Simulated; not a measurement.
# Timings for C10H12RuSi: PBE, PBE0 and more

C10H12RuSi has 24 atoms, and is taken here with a charge of −1 and with spin multiplicity 2. A run at the PBE0-D4/def2-TZVP level (459 basis functions) took 10 s, on one NVIDIA H100 GPU and 2 threads of an AMD EPYC 7R13 (Zen 3). Every run below took under a minute.

Neighbour distances include: Ru–C 2.17 to 2.18 Å, Si–C 1.86 Å, C–C 1.43 to 1.45 Å, Si–H 1.49 to 1.50 Å. Single points, run with an electronic-structure code. Settings: def2-TZVP (459 functions); unrestricted; no search from other starts; density fitting; core potential. Each one ran with one NVIDIA H100 GPU and 2 threads of an AMD EPYC 7R13 (Zen 3).
- PBE-D4 (started from an earlier run): 11 s; energy −772.26174 hartree
- B97M-V (started from an earlier run): 12 s; energy −772.80437 hartree
- r²SCAN-D4 (started from an earlier run): 12 s; energy −772.65459 hartree
- PBE0-D4: 10 s; energy −772.27925 hartree
- ωB97M-V (started from an earlier run): 20 s; energy −772.57421 hartree
- ωB97X-V (started from an earlier run): 15 s; energy −772.65527 hartree

No ratio to PBE-D4 is drawn for the higher levels, because of different settings or a start from an earlier run. The highest filled level lies above zero in at least one run, where the extra charge is then held only by the finite basis.

The PBE0-D4 run was launched with `dft run in.yaml --threads 2 --pin off --events-out ev --progress --plain --max-ram 32768MiB --backend cuda --devices 0, --max-vram 18GiB`.

Each time is the wall time of a single run on a host shared with other jobs, which makes it rough. Other jobs may have used the GPU too. The program was a development build of December 2026, and later builds may differ in speed. The results hold for the settings shown, and need not be converged.
